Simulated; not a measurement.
# How long does r²SCAN take for LiTaRu2?

The system is a crystal of composition LiTaRu2. A relaxation of cell and atoms at the r²SCAN level (4 atoms, 14×14×14 k mesh) finished in 73 s, on 1 thread of an Arm Neoverse V2. Every run below took under five minutes.

Starting cell: 4 atoms, space group Fm-3m, edges of 4.302 Å, angles of 60°, 14.07 Å³ per atom. Relaxations of cell and atoms, run with an electronic-structure code. Settings: a 14×14×14 k mesh; no spin polarisation. Each run used 1 thread of an Arm Neoverse V2.

| Method | Basis | Relaxed volume (Å³/atom) | Gap (eV) | Wall time |
| --- | --- | --- | --- | --- |
| PBE | PAW, 420 eV | 14.27 | none | 29 s |
| r²SCAN | PAW, 500 eV | 14.00 | none | 73 s |

No ratio is drawn from the two times, since the runs differ in settings.

The r²SCAN run was launched with `dft run input.yaml --threads 1 --pin off --max-ram 2560MiB --backend cpu --events-out ev --progress --plain --runs-dir out`.

Each time is the wall time of a single run on a host shared with other jobs, which makes it rough. The times of the program are those of a development build of December 2026. The results hold for the settings shown, and need not be converged.
